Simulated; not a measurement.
# How long does CCSDT(Q) take for ZrSiH3?

ZrSiH3 has 5 atoms, and is taken here as neutral and with spin multiplicity 6, which need not be its ground state. A run at the CCSDT(Q)/def2-SVP level (64 basis functions) needed 2.4 min, on 1 thread of an Arm Neoverse V2. Every run below took under five minutes.

Neighbour distances: Zr–Si 2.79 Å, Si–H 1.49 Å. Single points, run with an electronic-structure code. Settings: def2-SVP (64 functions); core potential. Hardware for each run: 1 thread of an Arm Neoverse V2.

| Method | Energy (hartree) | Correlation energy (hartree) | Wall time | Notes |
| --- | --- | --- | --- | --- |
| PBE | −337.87395 | – | 39 s | unrestricted |
| revPBE | −338.00651 | – | 41 s | unrestricted |
| r²SCAN | −338.02505 | – | 99 s | unrestricted |
| HF | −336.95563 | – | 6.0 s | unrestricted |
| B3LYP | −338.05442 | – | 41 s | unrestricted |
| PBE0 | −337.88671 | – | 38 s | unrestricted |
| ωB97M-V | −337.88551 | – | 3.5 min | unrestricted |
| B2PLYP | −337.71222 | – | 38 s | 9 frozen orbitals; unrestricted |
| RPA@PBE | −337.24512 | −0.31675 | 63 s | 9 frozen orbitals; unrestricted |
| SC-NEVPT2(11,11) | −337.07131 | – | 29 s | frozen core; restricted open-shell |
| CCSD(T) | −337.11672 | −0.16109 | 39 s | 9 frozen orbitals; unrestricted |
| CCSDT(Q) | −337.11787 | −0.16224 | 2.4 min | 9 frozen orbitals; unrestricted |

No ratio to PBE is drawn for the higher levels, because of different settings or searches for a lower state. CCSDT(Q) lies 1.15 millihartree below CCSD(T).

The CCSDT(Q) run was launched with `dft run in.yaml --threads 1 --pin off --events-out ev --progress --plain --max-ram 2393MiB`.

Times are wall-clock times, each measured once on a shared host, where other jobs can slow it. The times of the program are those of a development build of December 2026. Unless noted, its times include a search for a lower state from other starts. Results belong to these settings; their convergence is not shown here.
